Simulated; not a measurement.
# K5H6: results and run times by method

K5H6 has 11 atoms, and is taken here with a charge of −1 and with spin multiplicity 1. A run at the CCSD(T)/def2-SVPD level (183 basis functions) took 2.0 min, on 4 threads of an Arm Neoverse V1, building on an earlier run.

Neighbour distances: K–K 4.21 to 5.07 Å, K–H 2.45 to 2.86 Å. No bond of normal length joins K5H5 and H, which come within 0.78 Å. Single points, computed with an electronic-structure code. Settings: no search from other starts. Each one ran with 4 threads of an Arm Neoverse V1.

| Method | Basis | Energy (hartree) | Correlation energy (hartree) | HOMO–LUMO gap (eV) | Wall time | Notes |
| --- | --- | --- | --- | --- | --- | --- |
| LDA | def2-TZVPD (234 functions) | −2994.40381 | – | 0.79 | 3.1 s | started from an earlier run |
| BLYP-D4 | def2-TZVPD (234 functions) | −3003.15951 | – | 0.54 | 8.0 s | started from an earlier run |
| r²SCAN-D4 | def2-TZVPD (234 functions) | −3002.97287 | – | 0.87 | 17 s | started from an earlier run |
| HF | STO-3G (71 functions) | −2968.50862 | – | 4.95 | 0.40 s |  |
| PBE0-D4 | def2-TZVPD (234 functions) | −3002.31163 | – | 1.42 | 11 s | started from an earlier run |
| ωB97X-V | def2-TZVPD (234 functions) | −3002.75319 | – | 3.19 | 28 s | started from an earlier run |
| MP2 | def2-TZVPD (234 functions) | −3000.11361 | −0.94491 | – | 8.0 s | 25 frozen orbitals; started from an earlier run |
| CCSD(T) | def2-SVPD (183 functions) | −2999.25450 | −0.47064 | – | 2.0 min | 25 frozen orbitals; started from an earlier run |

No ratio to LDA/def2-TZVPD is drawn for the higher levels, because of different settings or a start from an earlier run. The highest filled level lies above zero in at least one run, where the extra charge is then held only by the finite basis.

The CCSD(T)/def2-SVPD run was launched with `dft run in.yaml --threads 4 --pin off --events-out ev --progress --plain --max-ram 4787MiB`.

Times are wall-clock times, each measured once on a shared host, where other jobs can slow it. The times of the program are those of a development build of December 2026. The results hold for the settings shown, and need not be converged.
